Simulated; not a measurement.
# GeH4SO at 11 levels of theory: results, times and hardware

GeH4SO has 7 atoms, and is taken here as neutral and with spin multiplicity 1. A run at the CCSD(T)/def2-TZVPP level (177 basis functions) took 38 s, on 2 threads of an Intel Xeon Platinum 8488C (Sapphire Rapids).

Neighbour distances include: Ge–S 2.22 Å, Ge–O 1.78 Å, Ge–H 1.53 to 1.54 Å, S–H 1.34 Å. Single points, run with an electronic-structure code. Hardware for each run: 2 threads of an Intel Xeon Platinum 8488C (Sapphire Rapids).

| Method | Basis | Energy (hartree) | Correlation energy (hartree) | HOMO–LUMO gap (eV) | Wall time | Notes |
| --- | --- | --- | --- | --- | --- | --- |
| LDA | def2-TZVPP (177 functions) | −2547.82184 | – | – | 0.90 s |  |
| PBE-D4 | def2-TZVPP (177 functions) | −2552.35167 | – | – | 1.4 s |  |
| B97M-V | def2-TZVPP (177 functions) | −2552.40808 | – | – | 4.7 s |  |
| r²SCAN-D4 | def2-TZVPP (177 functions) | −2552.84708 | – | – | 2.6 s |  |
| B3LYP-D4 | def2-TZVPP (177 functions) | −2552.99406 | – | – | 2.1 s |  |
| PBE0-D4 | def2-TZVPP (177 functions) | −2552.43984 | – | 7.79 | 2.1 s |  |
| ωB97M-V | def2-TZVPP (177 functions) | −2552.74934 | – | – | 5.5 s |  |
| B2PLYP | def2-TZVPP (177 functions) | −2552.37363 | – | – | 3.6 s | 15 frozen orbitals |
| MP2 | def2-QZVPP (336 functions) | −2551.22652 | −0.98084 | – | 13 s | 15 frozen orbitals |
| RPA@PBE | def2-TZVPP (177 functions) | −2551.22549 | −1.09343 | – | 4.0 s | 15 frozen orbitals |
| CCSD(T) | def2-TZVPP (177 functions) | −2550.92301 | −0.73476 | – | 38 s | 15 frozen orbitals |

On like hardware and at like settings, B2PLYP/def2-TZVPP took about 2.5 times as long as PBE-D4/def2-TZVPP, RPA@PBE/def2-TZVPP about 2.9 times and CCSD(T)/def2-TZVPP about 27 times. No ratio to PBE-D4/def2-TZVPP is drawn for MP2/def2-QZVPP, since the runs differ in settings.

The CCSD(T)/def2-TZVPP run was launched with `dft run in.yaml --threads 2 --pin off --events-out ev --progress --plain --max-ram 4352MiB`.

Each time is the wall time of a single run on a shared host, where other jobs can slow it. The times of the program are those of a development build of December 2026. Unless noted, its times include a search for a lower state from other starts. The results hold for the settings shown, and need not be converged.
